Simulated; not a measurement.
# Timings for CaAl31O48: PBE and r²SCAN

The system is a supercell of composition CaAl31O48 with a charge of +1 per cell. A run at the r²SCAN level (80 atoms, 1×1×1 k mesh) needed 16 s, on 8 threads of an Arm Neoverse V1.

Cell: 80 atoms, edges of 10.361 Å, angles of 55.3°, 8.76 Å³ per atom. Single points with forces, run with an electronic-structure code. Settings: a 1×1×1 k mesh; no spin polarisation. Each one ran with 8 threads of an Arm Neoverse V1.

| Method | Basis | Gap (eV) | Largest force (eV/Å) | Wall time | Notes |
| --- | --- | --- | --- | --- | --- |
| PBE | PAW (an earlier set), 420 eV | none | 0.010 | 3.0 s | started from an earlier run |
| r²SCAN | PAW (an earlier set), 500 eV | none | 0.162 | 16 s |  |

No cost ratio is given, since the runs differ in settings.

The r²SCAN run was launched with `dft run input.yaml --threads 8 --pin off --max-ram 19783MiB --backend cpu --events-out ev --progress --plain --runs-dir out`.

Times are wall-clock times, each measured once on a shared host, where other jobs can slow it. The program was a development build of December 2026, and later builds may differ in speed. The 1×1×1 mesh is coarse, and a denser one would cost more. The results hold for the settings shown, and need not be converged.
